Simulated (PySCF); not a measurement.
# ErNH3O2: results and run times by method

ErNH3O2 has 7 atoms, and is taken here with a charge of −1 and with spin multiplicity 1. A run at the CAM-B3LYP level (90 basis functions) needed 4.3 s in PySCF, on 2 threads of an Arm Neoverse V2, building on an earlier run.

Neighbour distances: Er–O 2.13 Å, Er–N 1.98 Å, O–H 0.96 Å, N–H 1.02 Å. Single points with forces, computed with PySCF 2.14.0. Settings: Er lcecp-1-SVP with ECP57, N def2-SVP, H def2-SVP, O def2-SVP (90 functions); density fitting; 11 f electrons in the core, outside the multiplicity; started from an earlier run. Each run used 2 threads of an Arm Neoverse V2.

| Method | Energy (hartree) | HOMO–LUMO gap (eV) | Wall time |
| --- | --- | --- | --- |
| BP86 | −245.28213 | 1.34 | 3.6 s |
| TPSS | −245.23422 | 1.51 | 5.3 s |
| CAM-B3LYP | −245.11008 | 5.01 | 4.3 s |
| ωB97X | −245.16152 | 6.83 | 4.3 s |

No ratio to BP86 is drawn for TPSS, CAM-B3LYP or ωB97X, because of a start from an earlier run. The highest filled level lies above zero in at least one run, where the extra charge is then held only by the finite basis.

The CAM-B3LYP run was launched with `OMP_NUM_THREADS=2 python run.py`.

Each time is the wall time of a single run on a host shared with other jobs, which makes it rough. The results hold for the settings shown, and need not be converged.
